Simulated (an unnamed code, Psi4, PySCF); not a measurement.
# The cost of calculations on CH3AlCl2

CH3AlCl2 (SMILES [CH3][Al]([Cl])[Cl]) has 7 atoms, and is taken here as neutral and with spin multiplicity 1. A run at the CCSD(T)/def2-TZVPP level (199 basis functions) finished in 27 s in the unnamed code, on 4 threads of an Arm Neoverse V2.

Neighbour distances: Al–Cl 2.09 Å, Al–C 1.93 Å, C–H 1.09 Å. Single points, run with the unnamed code. Each run used 4 threads of an Arm Neoverse V2.

| Method | Basis | Energy (hartree) | Correlation energy (hartree) | HOMO–LUMO gap (eV) | Dipole (D) | Wall time | Notes |
| --- | --- | --- | --- | --- | --- | --- | --- |
| LDA | def2-TZVPP (199 functions) | −1198.53657 | – | 5.77 | – | 0.75 s |  |
| BLYP-D4 | def2-TZVPP (199 functions) | −1202.93220 | – | 5.87 | – | 1.2 s |  |
| B97M-V | def2-TZVPP (199 functions) | −1202.65662 | – | 6.50 | – | 4.6 s |  |
| r²SCAN-D4 | def2-TZVPP (199 functions) | −1202.84055 | – | 6.55 | 2.01 | 2.9 s | also forces |
| BHLYP-D4 | def2-TZVPP (199 functions) | −1202.93665 | – | 10.00 | – | 1.8 s |  |
| HSE06-D4 | def2-TZVPP (199 functions) | −1202.46281 | – | 7.22 | – | 2.0 s |  |
| PBE0-D4 | def2-TZVPP (199 functions) | −1202.48701 | – | 8.00 | – | 1.8 s |  |
| PBE-QIDH | def2-TZVPP (199 functions) | −1202.22522 | – | – | – | 2.9 s | 16 frozen orbitals |
| MP2 | def2-QZVPP (357 functions) | −1201.46334 | −0.68284 | – | – | 7.5 s | 16 frozen orbitals |
| RPA@PBE | def2-TZVPP (199 functions) | −1201.75153 | −1.04888 | – | – | 2.6 s | 16 frozen orbitals |
| CCSD(T) | def2-TZVPP (199 functions) | −1201.44824 | −0.70208 | – | – | 27 s | 16 frozen orbitals |

At the same numerical settings on the same kind of machine, PBE-QIDH/def2-TZVPP took about 2.3 times as long as BLYP-D4/def2-TZVPP, RPA@PBE/def2-TZVPP about 2.0 times and CCSD(T)/def2-TZVPP about 22 times. No ratio to BLYP-D4/def2-TZVPP is drawn for r²SCAN-D4/def2-TZVPP or MP2/def2-QZVPP, since the runs differ in settings.

Another geometry was used too. Neighbour distances: Al–Cl 2.10 Å, Al–C 1.93 Å, C–H 1.10 Å. Single points, computed with PySCF 2.14.0 (with in-house routines). Settings: def2-TZVP (160 functions); density fitting. Hardware for each run: 1 thread of an Arm Neoverse V1.

| Method | Energy (hartree) | HOMO–LUMO gap (eV) | Dipole (D) |
| --- | --- | --- | --- |
| PBE-D3(BJ) | −1202.37908 | 5.89 | 2.05 |
| r²SCAN-D3(BJ) | −1202.83928 | 6.54 | 2.08 |
| HF | −1200.74429 | 13.95 | 2.15 |
| PBE0-D3(BJ) | −1202.48578 | 7.99 | 2.11 |

Neighbour distances: Al–Cl 2.09 Å, Al–C 1.93 Å, C–H 1.09 Å. Single points, run with Psi4 1.11. Settings: density fitting. Each one ran with 2 threads of an AMD EPYC 7R43 (Zen 3).

| Method | Basis | Energy (hartree) | Correlation energy (hartree) | HOMO–LUMO gap (eV) | Dipole (D) | Notes |
| --- | --- | --- | --- | --- | --- | --- |
| PBE-D4 | def2-TZVPP (199 functions) | −1202.38046 | – | 5.90 | 1.99 |  |
| r²SCAN-D4 | def2-TZVPP (199 functions) | −1202.84045 | – | 6.55 | 2.02 |  |
| B3LYP-D4 | def2-TZVPP (199 functions) | −1203.01351 | – | 7.55 | 2.01 |  |
| MP2 | def2-QZVPP (357 functions) | −1201.46297 | −0.68258 | – | – | 16 frozen orbitals; density fitting for correlation |
| CCSD(T) | def2-TZVPP (199 functions) | −1201.44920 | −0.70312 | – | – | 16 frozen orbitals; density fitting for correlation |

No ratio to PBE-D4/def2-TZVPP is drawn for the higher levels, since the runs differ in settings.

Neighbour distances at the start: Al–Cl 2.12 to 2.15 Å, Al–C 1.95 Å, C–H 1.09 Å. Geometry optimisation, computed with the unnamed code. Settings: def2-TZVP (160 functions). PBE0-D4 took 7.5 s on one NVIDIA H100 GPU and 4 threads of an AMD EPYC 7R13 (Zen 3). Result: energy −1202.48568 hartree, dipole 2.02 D.

The CCSD(T)/def2-TZVPP (unnamed code) run was launched with `dft run in.yaml --threads 4 --pin off --events-out ev --progress --plain --max-ram 10444MiB`.

Times are wall-clock times, each measured once on a shared host, where other jobs can slow it. Other jobs may have used the GPU too. The unnamed code was a development build of December 2026, and later builds may differ in speed. Unless noted, its times include a search for a lower state from other starts. The results hold for the settings shown, and need not be converged.
